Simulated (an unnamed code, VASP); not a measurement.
# How long does PBE0 take for PS?

The system is a crystal of composition PS. A run at the PBE0 level (16 atoms, 2×2×2 k mesh) needed 23 min in VASP, with 1 MPI rank on an Intel Xeon Platinum 8259CL (Cascade Lake).

Starting cell: 16 atoms, space group C2/c, edges of 6.658, 6.658 and 8.746 Å, angles of 99.3°, 99.3° and 85.6°, 23.57 Å³ per atom. Relaxations of cell and atoms, run with the unnamed code. Settings: no spin polarisation.

| Method | Basis | k mesh | Relaxed volume (Å³/atom) | Gap (eV) | Notes |
| --- | --- | --- | --- | --- | --- |
| PBE-D3(BJ) | PAW, 420 eV | 4×4×4 | 21.83 | 1.71 | also fields on a grid |
| r²SCAN | PAW (an earlier set), 500 eV | 4×4×2 | 25.38 | 2.44 |  |

Another cell: 16 atoms, space group C2/c, edges of 6.850, 6.850 and 8.895 Å, angles of 99.3°, 99.3° and 86.1°, 25.38 Å³ per atom. Single point with forces and stress, run with VASP 6.6.1. Settings: plane waves to 400 eV with PAW (P, S); a 2×2×2 k mesh; no spin polarisation. PBE0 (PRECFOCK = Fast) took 23 min with 1 MPI rank on an Intel Xeon Platinum 8259CL (Cascade Lake). Result: gap 3.95 eV, pressure −1.2 GPa, largest force 0.455 eV/Å.

The time of PBE0 includes a first step with PBE, which took 1.8 min.

Each step of the PBE0 run was launched with `mpirun -np 1 vasp_std > vasp.out`.

Times are wall-clock times, each measured once on a shared host, where other jobs can slow it. The unnamed code was a development build of December 2026. Gaps are read on the k mesh, which can miss the band edges. The results hold for the settings shown, and need not be converged.
